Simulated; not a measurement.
# What PBE and CCSD(T) cost for C2H2NaO

C2H2NaO (SMILES OC=[C-][Na]) has 6 atoms, and is taken here with a charge of −1 and with spin multiplicity 1. A run at the CCSD(T)/def2-TZVPPD level (183 basis functions) took 2.1 min, on 2 threads of an Arm Neoverse V2. Every run below took under five minutes.

Neighbour distances include: Na–C 2.32 Å, C–O 1.42 Å, C–C 1.32 Å, O–H 0.96 Å. Single points, computed with an electronic-structure code. Settings: def2-TZVPPD (183 functions). Each one ran with 2 threads of an Arm Neoverse V2.

| Method | Energy (hartree) | Correlation energy (hartree) | HOMO–LUMO gap (eV) | Wall time | Notes |
| --- | --- | --- | --- | --- | --- |
| PBE-D4 | −314.60111 | – | – | 6.0 s |  |
| r²SCAN-D4 | −314.76633 | – | – | 10 s |  |
| B3LYP-D4 | −314.90785 | – | – | 6.0 s |  |
| PBE0-D4 | −314.60004 | – | 1.13 | 2.8 s |  |
| ωB97M-V | −314.79655 | – | – | 12 s |  |
| CCSD(T) | −314.34455 | −0.83320 | – | 2.1 min | 4 frozen orbitals |

At the same numerical settings on the same kind of machine, r²SCAN-D4 took about 1.7 times as long as PBE-D4, ωB97M-V about 1.9 times and CCSD(T) about 21 times. The highest filled level lies above zero in at least one run, where the extra charge is then held only by the finite basis. The T1 diagnostic reaches 0.054, so coupled cluster is less dependable here than usual.

The CCSD(T) run was launched with `dft run in.yaml --threads 2 --pin off --events-out ev --progress --plain --max-ram 4352MiB`.

Times are wall-clock times, each measured once on a shared host, where other jobs can slow it. The times of the program are those of a development build of December 2026. Unless noted, its times include a search for a lower state from other starts. Results belong to these settings; their convergence is not shown here.
